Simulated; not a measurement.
How long does CCSD(T) take for NO2Cl?

NO2Cl has 4 atoms, and is taken here with a charge of +1 and with spin multiplicity 2. A run at the CCSD(T)/def2-QZVPP level (233 basis functions) needed 9.7 min, on 4 threads of an Intel Xeon Platinum 8223CL (Skylake/Cascade Lake).

Neighbour distances: N–O 1.11 Å. No bond of normal length joins NO2 and Cl, which come within 3.09 Å. Single points, computed with an electronic-structure code. Settings: unrestricted. Hardware for each run: 4 threads of an Intel Xeon Platinum 8223CL (Skylake/Cascade Lake).

Method     Basis                       Energy (hartree)  Correlation energy (hartree)  Wall time  Notes
LDA        def2-TZVPP                  −662.00142        –                             4.3 s
PBE-D4     def2-TZVPP                  −664.60257        –                             7.6 s
r²SCAN-D4  def2-TZVPP                  −664.85300        –                             21 s
B3LYP-D4   def2-TZVPP                  −664.98563        –                             4.1 s
PBE0-D4    def2-SVP (60 functions)     −664.20288        –                             2.1 s
ωB97M-V    def2-TZVPP                  −664.89558        –                             23 s
B2PLYP     def2-TZVPP                  −664.72273        –                             21 s       8 frozen orbitals
CCSD(T)    def2-TZVPP                  −664.13662        −0.87799                      35 s       8 frozen orbitals
CCSD(T)    def2-QZVPP (233 functions)  −664.22045        −0.93946                      9.7 min    8 frozen orbitals

No ratio to PBE-D4/def2-TZVPP is drawn for the higher levels, because of different settings or searches for a lower state.

The CCSD(T)/def2-QZVPP run was launched with:
    dft run input.yaml --threads 4 --pin off --max-ram 10240MiB --backend cpu --events-out ev --progress --plain --runs-dir out

Each time is the wall time of a single run on a shared host, where other jobs can slow it. The program was a development build of December 2026, and later builds may differ in speed. Unless noted, its times include a search for a lower state from other starts. Results belong to these settings; their convergence is not shown here.
